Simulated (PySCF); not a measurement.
C3H10AsB: results and run times by method

C3H10AsB (SMILES B[AsH]C(C)C) has 15 atoms, and is taken here as neutral and with spin multiplicity 1. An NMR calculation at the PBE0/pcSseg-1 level (159 basis functions) took 22 s in PySCF, on 1 thread of an Arm Neoverse V1. Every run below took under a minute.

Neighbour distances include: C–As 2.03 Å, B–As 1.97 Å, C–C 1.52 Å, As–H 1.51 Å. NMR calculations with field gradients, computed with PySCF 2.14.0 (with in-house routines). Settings: pcSseg-1 (159 functions); density fitting. Each one ran with 1 thread of an Arm Neoverse V1.

Method  Mean C shielding (ppm)  Mean H shielding (ppm)  HOMO–LUMO gap (eV)  Wall time  Notes
KT3     156.6                   28.27                   3.47                31 s       also a triplet excitation
PBE0    160.1                   28.14                   5.29                22 s

No ratio is drawn from the two times, since the runs differ in settings.

Each time is the wall time of a single run on a shared host, where other jobs can slow it. Results belong to these settings; their convergence is not shown here.
